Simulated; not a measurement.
# The cost of calculations on NbGeSi

The system is a crystal of composition NbGeSi. A relaxation of cell and atoms at the r²SCAN level (6 atoms, 10×10×6 k mesh) needed 4.8 min, on 1 thread of an Arm Neoverse V2. Every run below took under ten minutes.

Starting cell: 6 atoms, space group P4/nmm, edges of 3.510, 3.510 and 7.930 Å, angles of 90°, 16.29 Å³ per atom. Relaxation of cell and atoms, run with an electronic-structure code. Settings: plane waves to 500 eV with PAW; a 10×10×6 k mesh; no spin polarisation. r²SCAN took 4.8 min on 1 thread of an Arm Neoverse V2. Result: relaxed volume 16.25 Å³/atom, no gap.

Starting cell: 6 atoms, space group P4/nmm, edges of 3.482, 3.482 and 7.886 Å, angles of 90°, 15.93 Å³ per atom. Relaxation of cell and atoms, computed with an electronic-structure code. Further output: fields on a grid. Settings: plane waves to 420 eV with PAW; a 10×10×6 k mesh; no spin polarisation. PBEsol took 1.7 min on 1 thread of an Arm Neoverse V2. Result: relaxed volume 15.98 Å³/atom, no gap.

The r²SCAN run was launched with `dft run input.yaml --threads 1 --pin off --max-ram 2560MiB --backend cpu --events-out ev --progress --plain --runs-dir out`.

Times are wall-clock times, each measured once on a shared host, where other jobs can slow it. The times of the program are those of a development build of December 2026. Results belong to these settings; their convergence is not shown here.
